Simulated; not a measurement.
# The cost of calculations on CH6BClSi

CH6BClSi (SMILES B[SiH](C)Cl) has 10 atoms, and is taken here as neutral and with spin multiplicity 1. A run at the CCSD(T)/def2-TZVPP level (230 basis functions) needed 1.8 min, on 2 threads of an Arm Neoverse V2. Every run below took under five minutes.

Neighbour distances include: Si–Cl 2.09 Å, Si–C 1.86 Å, B–Si 2.00 Å, Si–H 1.49 Å. Single points, computed with an electronic-structure code. Hardware for each run: 2 threads of an Arm Neoverse V2.

| Method | Basis | Energy (hartree) | Correlation energy (hartree) | HOMO–LUMO gap (eV) | Dipole (D) | Wall time | Notes |
| --- | --- | --- | --- | --- | --- | --- | --- |
| LDA | def2-TZVPP (230 functions) | −812.97170 | – | 3.14 | – | 1.7 s |  |
| revPBE-D4 | def2-TZVPP (230 functions) | −816.17966 | – | 3.42 | – | 2.9 s |  |
| B97M-V | def2-TZVPP (230 functions) | −816.14675 | – | 3.92 | – | 12 s |  |
| r²SCAN-D4 | def2-TZVPP (230 functions) | −816.22476 | – | 3.95 | 1.98 | 6.5 s | also forces |
| HSE06-D4 | def2-TZVPP (230 functions) | −815.94864 | – | 4.78 | – | 4.5 s |  |
| PBE0-D4 | def2-TZVPP (230 functions) | −815.96834 | – | 5.56 | – | 4.1 s |  |
| r²SCAN0-D4 | def2-TZVPP (230 functions) | −816.21646 | – | 5.93 | – | 7.5 s |  |
| B2PLYP | def2-TZVPP (230 functions) | −816.00523 | – | – | – | 7.5 s | 12 frozen orbitals |
| MP2 | def2-QZVPP (434 functions) | −815.21543 | −0.63510 | – | – | 27 s | 12 frozen orbitals |
| RPA@PBE | def2-TZVPP (230 functions) | −815.56053 | −1.05209 | – | – | 6.5 s | 12 frozen orbitals |
| CCSD(T) | def2-TZVPP (230 functions) | −815.22829 | −0.67284 | – | – | 1.8 min | 12 frozen orbitals |

On like hardware and at like settings, B2PLYP/def2-TZVPP took about 4.4 times as long as LDA/def2-TZVPP, RPA@PBE/def2-TZVPP about 3.8 times and CCSD(T)/def2-TZVPP about 64 times. No ratio to LDA/def2-TZVPP is drawn for r²SCAN-D4/def2-TZVPP or MP2/def2-QZVPP, since the runs differ in settings.

The CCSD(T)/def2-TZVPP run was launched with `dft run in.yaml --threads 2 --pin off --events-out ev --progress --plain --max-ram 4352MiB`.

Each time is the wall time of a single run on a host shared with other jobs, which makes it rough. The times of the program are those of a development build of December 2026. Unless noted, its times include a search for a lower state from other starts. The results hold for the settings shown, and need not be converged.
